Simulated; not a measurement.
# How long does RPA@PBE take for Pt4?

Pt4 has 4 atoms, and is taken here with a charge of −1 and with spin multiplicity 4, which need not be its ground state. A run at the RPA@PBE/def2-TZVPD level (172 basis functions) took 16 s, on 4 threads of an Arm Neoverse V2, building on an earlier run. Every run below took under five minutes.

Neighbour distances: Pt–Pt 2.54 to 2.55 Å. Single points, computed with an electronic-structure code. Settings: def2-TZVPD (172 functions); unrestricted; no search from other starts; core potential; started from an earlier run. Hardware for each run: 4 threads of an Arm Neoverse V2.

| Method | Energy (hartree) | Correlation energy (hartree) | Wall time | Notes |
| --- | --- | --- | --- | --- |
| BLYP-D4 | −477.47705 | – | 9.0 s |  |
| PBE-D4 | −477.70234 | – | 8.0 s |  |
| B97M-V | −477.40837 | – | 28 s |  |
| r²SCAN-D4 | −477.70319 | – | 18 s |  |
| B3LYP-D4 | −477.65275 | – | 18 s |  |
| PBE0-D4 | −477.43528 | – | 18 s |  |
| ωB97X-V | −477.25225 | – | 93 s |  |
| B2PLYP | −476.71533 | – | 27 s | no frozen orbitals |
| MP2 | −475.46256 | −1.79337 | 64 s | no frozen orbitals |
| RPA@PBE | −475.91124 | −2.40334 | 16 s | no frozen orbitals |

No ratio to PBE-D4 is drawn for the higher levels, because of a start from an earlier run. ⟨S²⟩ of the unrestricted determinant reaches 4.55, against 3.75 for a pure spin state.

The RPA@PBE run was launched with `dft run in.yaml --threads 4 --pin off --events-out ev --progress --plain --max-ram 3916MiB`.

Times are wall-clock times, each measured once on a shared host, where other jobs can slow it. The times of the program are those of a development build of December 2026. Results belong to these settings; their convergence is not shown here.
